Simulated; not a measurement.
# How long does PBE0 take for C20H12BeN4?

C20H12BeN4 has 37 atoms, and is taken here with a charge of −1 and with spin multiplicity 2. A run at the PBE0-D4/def2-TZVP level (835 basis functions) took 18 s, on one NVIDIA H100 GPU and 2 threads of an AMD EPYC 7R13 (Zen 3). Every run below took under a minute.

Neighbour distances: C–N 1.39 Å, C–C 1.37 to 1.44 Å, Be–N 1.95 Å, C–H 1.10 Å. Single points, run with an electronic-structure code. Settings: def2-TZVP (835 functions); unrestricted; no search from other starts; density fitting. Each one ran with one NVIDIA H100 GPU and 2 threads of an AMD EPYC 7R13 (Zen 3).

| Method | Energy (hartree) | Wall time | Notes |
| --- | --- | --- | --- |
| PBE-D4 | −1002.44485 | 11 s | started from an earlier run |
| B97M-V | −1003.67877 | 24 s | started from an earlier run |
| PBE0-D4 | −1002.48551 | 18 s |  |

No ratio to PBE-D4 is drawn for B97M-V or PBE0-D4, because of different settings or a start from an earlier run. The highest filled level lies above zero in at least one run, where the extra charge is then held only by the finite basis.

The PBE0-D4 run was launched with `dft run in.yaml --threads 2 --pin off --events-out ev --progress --plain --max-ram 22528MiB --backend cuda --devices 0, --max-vram 18GiB`.

Times are wall-clock times, each measured once on a host shared with other jobs, which makes it rough. Other jobs may have used the GPU too. The program was a development build of December 2026, and later builds may differ in speed. The results hold for the settings shown, and need not be converged.
